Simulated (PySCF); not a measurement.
# What CAM-B3LYP and PBE0 cost for C3H6FNO2

C3H6FNO2 (SMILES COC(F)C(N)=O) has 13 atoms, and is taken here as neutral and with spin multiplicity 1. An NMR calculation at the PBE0/pcSseg-1 level (149 basis functions) finished in 23 s in PySCF, on 1 thread of an Arm Neoverse N1. Every run below took under a minute.

Neighbour distances include: C–F 1.38 Å, C–O 1.21 to 1.41 Å, C–N 1.35 Å, C–C 1.53 Å. TDDFT calculation with polarisability, computed with PySCF 2.14.0 (with in-house routines). Settings: def2-SVPD (197 functions); density fitting; continuum solvent, water. CAM-B3LYP (6 singlets) took 51 s on 1 thread of an Arm Neoverse N1. Result: lowest singlet excitation 5.77 eV, HOMO–LUMO gap 10.60 eV.

The geometry is the same as above. NMR calculation, run with PySCF 2.14.0 (with in-house routines). Settings: pcSseg-1 (149 functions); density fitting; continuum solvent, water. PBE0 took 23 s on 1 thread of an Arm Neoverse N1. Result: mean C shielding 71.4 ppm, mean H shielding 26.71 ppm, HOMO–LUMO gap 8.07 eV.

Each time is the wall time of a single run on a host shared with other jobs, which makes it rough. The results hold for the settings shown, and need not be converged.
